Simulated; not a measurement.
The cost of calculations on EuMn3

The system is a crystal of composition EuMn3. A run at the r²SCAN level (4 atoms, 8×8×8 k mesh) took 44 s, on 2 threads of an Arm Neoverse V1. Every run below took under a minute.

Cell: 4 atoms, space group Pm-3m, edges of 4.126 Å, angles of 90°, 17.56 Å³ per atom. Single points with forces, stress and populations, run with an electronic-structure code. Settings: an 8×8×8 k mesh; spin-polarised. Each one ran with 2 threads of an Arm Neoverse V1.

Method  Basis        Gap (eV)  Pressure (GPa)  Net moment (μB)  Wall time  Notes
PBE     PAW, 420 eV  none      0.0             3.61             18 s
r²SCAN  PAW, 500 eV  none      3.3             3.76             44 s       also fields on a grid

No ratio is drawn from the two times, since the runs differ in settings.

The r²SCAN run was launched with:
    dft run input.yaml --threads 2 --pin off --max-ram 2662MiB --backend cpu --events-out ev --progress --plain --runs-dir out

Each time is the wall time of a single run on a host shared with other jobs, which makes it rough. The times of the program are those of a development build of December 2026. With spin, its times can include a search for a lower state. Results belong to these settings; their convergence is not shown here.
